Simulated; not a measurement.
# What PBE and PBE0 cost for C30H20N6

C30H20N6 (SMILES c1ccc(-c2ccc(-c3ccc(-c4ccc(-c5ccc(-c6cccnc6)nc5)nc4)nc3)nc2)nc1) has 56 atoms, and is taken here as neutral and with spin multiplicity 3, which need not be its ground state. A run at the PBE0-D4/def2-SVP level (604 basis functions) took 37 s, on one NVIDIA H100 GPU and 2 threads of an AMD EPYC 7R13 (Zen 3). Every run below took under a minute.

Neighbour distances: C–N 1.33 to 1.35 Å, C–C 1.39 to 1.48 Å, C–H 1.10 to 1.11 Å. Single points, run with an electronic-structure code. Settings: def2-SVP (604 functions); unrestricted; no search from other starts; density fitting. Each run used one NVIDIA H100 GPU and 2 threads of an AMD EPYC 7R13 (Zen 3).

| Method | Energy (hartree) | Wall time | Notes |
| --- | --- | --- | --- |
| PBE-D4 | −1480.90093 | 23 s | started from an earlier run |
| PBE0-D4 | −1480.96092 | 37 s |  |

No cost ratio is given, since the runs differ in settings.

The PBE0-D4 run was launched with `dft run in.yaml --threads 2 --pin off --events-out ev --progress --plain --max-ram 32768MiB --backend cuda --devices 0, --max-vram 18GiB`.

Each time is the wall time of a single run on a host shared with other jobs, which makes it rough. Other jobs may have used the GPU too. The times of the program are those of a development build of December 2026. The results hold for the settings shown, and need not be converged.
